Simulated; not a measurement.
# C3H7ClF2Si2: results and run times by method

C3H7ClF2Si2 (SMILES FCC(=C[SiH2]F)[SiH2]Cl) has 15 atoms, and is taken here as neutral and with spin multiplicity 1. A run at the CCSD(T)/def2-SVP level (159 basis functions) finished in 18 s, on 4 threads of an AMD EPYC 9R45 (Zen 5). Every run below took under a minute.

Neighbour distances include: Si–Cl 2.08 Å, Si–F 1.63 Å, Si–C 1.88 Å, C–F 1.38 Å. Single points, computed with an electronic-structure code. Each run used 4 threads of an AMD EPYC 9R45 (Zen 5).
- MP2 (def2-TZVPP, 379 functions; 20 frozen orbitals): 6.6 s; energy −1355.59875 hartree, correlation energy −1.41479 hartree
- CCSD(T) (def2-SVP, 159 functions; 20 frozen orbitals): 18 s; energy −1354.62900 hartree, correlation energy −1.19534 hartree

No cost ratio is given, since the runs differ in settings.

Another geometry was used too. Neighbour distances include: Si–Cl 2.02 Å, Si–F 1.62 Å, Si–C 1.88 to 1.89 Å, C–F 1.38 Å. Single point, computed with an electronic-structure code. Settings: def2-SVP (159 functions); no search from other starts. r²SCAN-D4 took 1.2 s on 4 threads of an AMD EPYC 9R45 (Zen 5). Result: energy −1356.67134 hartree.

The CCSD(T)/def2-SVP run was launched with `dft run input.yaml --threads 4 --pin off --max-ram 7830MiB --events-out events.jsonl --progress --plain --runs-dir runs`.

Times are wall-clock times, each measured once on a host shared with other jobs, which makes it rough. The times of the program are those of a development build of December 2026. Unless noted, its times include a search for a lower state from other starts. The results hold for the settings shown, and need not be converged.
